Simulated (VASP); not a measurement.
# The cost of calculations on Zn2PCl

The system is a crystal of composition Zn2PCl. A relaxation of the atoms at the r²SCAN level (4 atoms, 7×7×7 k mesh) took 18 min in VASP, with 1 MPI rank on an AMD EPYC (Zen 5).

Starting cell: 4 atoms, space group R-3m, edges of 3.887, 3.887 and 6.738 Å, angles of 73.2°, 90° and 60°, 20.78 Å³ per atom. Relaxation of the atoms, computed with VASP 6.6.1. Settings: plane waves to 520 eV with PAW (Cl, P, Zn); a 7×7×7 k mesh; no spin polarisation. r²SCAN took 18 min with 1 MPI rank on an AMD EPYC (Zen 5). Result: no gap.

The time of r²SCAN includes a first step with PBE, which took 37 s.

Starting cell: 4 atoms, space group R-3m, edges of 6.356 Å, angles of 33.6°, 17.55 Å³ per atom. Relaxation of cell and atoms, run with VASP 6.6.1. Settings: plane waves to 500 eV with PAW (Cl, P, Zn); a 15×15×15 k mesh; no spin polarisation. PBEsol took 86 min with 1 MPI rank on an AMD EPYC (Zen 5). Result: relaxed volume 17.59 Å³/atom, no gap.

Each step of the r²SCAN run was launched with `mpirun -np 1 vasp_std > vasp.out`.

Each time is the wall time of a single run on a shared host, where other jobs can slow it. Results belong to these settings; their convergence is not shown here.
